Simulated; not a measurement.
# The cost of calculations on K4Mg3ZnF12

The system is a periodic cell of composition K4Mg3ZnF12. A run at the HSE06 level (40 atoms, 1×1×1 shifted k mesh) needed 76 s, on 7 threads of an Arm Neoverse V2. Every run below took under five minutes.

Cell: 40 atoms, space group P4/mmm, edges of 8.014 Å, angles of 90°, 12.87 Å³ per atom. Single point with forces, populations and analysis of states, run with an electronic-structure code. Settings: plane waves to 420 eV with PAW; a 1×1×1 shifted k mesh; no spin polarisation; symmetry off. HSE06 took 76 s on 7 threads of an Arm Neoverse V2. Result: gap 9.39 eV, largest force 0.087 eV/Å.

Starting cell: 40 atoms, space group P1, edges of 8.013 Å, angles of 90°, 12.86 Å³ per atom. Relaxation of the atoms and part of the cell, computed with an electronic-structure code. Further output: populations. Settings: plane waves to 420 eV with PAW; a 1×1×1 shifted k mesh; no spin polarisation; symmetry off. PBEsol took 18 s on 7 threads of an Arm Neoverse V2. Result: relaxed volume 12.87 Å³/atom, gap 6.72 eV.

The HSE06 run was launched with `dft run in.yaml --threads 7 --pin off --max-ram 13300MiB --runs-dir r --events-out ev --progress --plain`.

Each time is the wall time of a single run on a shared host, where other jobs can slow it. The times of the program are those of a development build of December 2026. Gaps are read on the k mesh, which can miss the band edges. The 1×1×1 mesh is coarse, and a denser one would cost more. The results hold for the settings shown, and need not be converged.
